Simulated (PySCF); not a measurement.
Timings for CH4BBrO: BP86, PBE0 and more

CH4BBrO (SMILES COBBr) has 8 atoms, and is taken here as neutral and with spin multiplicity 1. A run at the PBE0/def2-SVP level (94 basis functions) finished in 44 s in PySCF, on 1 thread of an Intel Xeon at 2.5 GHz (Skylake/Cascade Lake).

Neighbour distances include: B–Br 1.92 Å, C–O 1.42 Å, B–O 1.33 Å, C–H 1.09 Å. Single points with forces, computed with PySCF 2.14.0. Hardware for each run: 1 thread of an Intel Xeon at 2.5 GHz (Skylake/Cascade Lake).

Method  Basis                      Energy (hartree)  HOMO–LUMO gap (eV)  Dipole (D)  Wall time  Notes
BP86    def2-TZVP (165 functions)  −2715.13617       5.46                2.82        2.5 min
r²SCAN  def2-SVP (94 functions)    −2714.30479       6.10                2.99        72 s
HF      def2-SVP (94 functions)    −2711.81534       14.39               3.30        14 s
B3LYP   6-31G* (88 functions)      −2714.54470       7.44                3.11        51 s       Cartesian functions
PBE0    def2-SVP (94 functions)    −2713.93266       7.72                2.98        44 s

At the same numerical settings on the same kind of machine, PBE0/def2-SVP took about 0.61 times as long as r²SCAN/def2-SVP. A ratio under one can come from fewer iterations or a quieter host. No ratio to r²SCAN/def2-SVP is drawn for B3LYP/6-31G*, since the runs differ in settings.

The PBE0/def2-SVP run was launched with:
    OMP_NUM_THREADS=1 python job.py

Times are wall-clock times, each measured once on a host shared with other jobs, which makes it rough. Results belong to these settings; their convergence is not shown here.
